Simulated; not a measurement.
# C2H10Si2 at 3 levels of theory: results, times and hardware

C2H10Si2 has 14 atoms, and is taken here with a charge of −1 and with spin multiplicity 2. A run at the PBE0-D4/def2-TZVPD level (250 basis functions) finished in 37 s, on 4 threads of an Intel Xeon at 2.5 GHz, building on an earlier run.

Neighbour distances: Si–Si 2.36 Å, Si–C 1.90 Å, Si–H 1.51 Å, C–H 1.11 Å. Single points, run with an electronic-structure code. Settings: def2-TZVPD (250 functions); unrestricted; no search from other starts; started from an earlier run. Each run used 4 threads of an Intel Xeon at 2.5 GHz.

| Method | Energy (hartree) | Wall time |
| --- | --- | --- |
| PBE-D4 | −660.82123 | 19 s |
| r²SCAN-D4 | −661.12684 | 34 s |
| PBE0-D4 | −660.89280 | 37 s |

No ratio to PBE-D4 is drawn for r²SCAN-D4 or PBE0-D4, because of a start from an earlier run. The highest filled level lies above zero in at least one run, where the extra charge is then held only by the finite basis.

The PBE0-D4 run was launched with `dft run in.yaml --threads 4 --pin off --events-out ev --progress --plain --max-ram 3916MiB`.

Each time is the wall time of a single run on a shared host, where other jobs can slow it. The program was a development build of December 2026, and later builds may differ in speed. Results belong to these settings; their convergence is not shown here.
